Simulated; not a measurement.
# Timings for Ge3Cl: SVWN5 and r²SCAN

Ge3Cl has 4 atoms, and is taken here as neutral and with spin multiplicity 4, which need not be its ground state. A geometry optimisation at the r²SCAN-D4/def2-SVP level (114 basis functions) needed 15 s, on 4 threads of an Arm Neoverse V2. Every run below took under a minute.

Neighbour distances at the start: Ge–Ge 2.41 to 2.68 Å, Ge–Cl 2.47 to 2.48 Å. Geometry optimisation, run with an electronic-structure code. Settings: def2-SVP (114 functions); unrestricted; no search from other starts. r²SCAN-D4 took 15 s on 4 threads of an Arm Neoverse V2. Result: energy −6690.23241 hartree, dipole 0.37 D.

The geometry is the same as at the start above. Single point with forces, computed with an electronic-structure code. Settings: ANO-RCC-VTZP (163 functions); unrestricted; no search from other starts. SVWN5 took 4.3 s on 4 threads of an Arm Neoverse V2. Result: energy −6746.78747 hartree, dipole 1.64 D.

The r²SCAN-D4/def2-SVP run was launched with `dft run in.yaml --threads 4 --pin off --events-out ev --progress --plain --max-ram 4787MiB`.

Each time is the wall time of a single run on a shared host, where other jobs can slow it. The program was a development build of December 2026, and later builds may differ in speed. The results hold for the settings shown, and need not be converged.
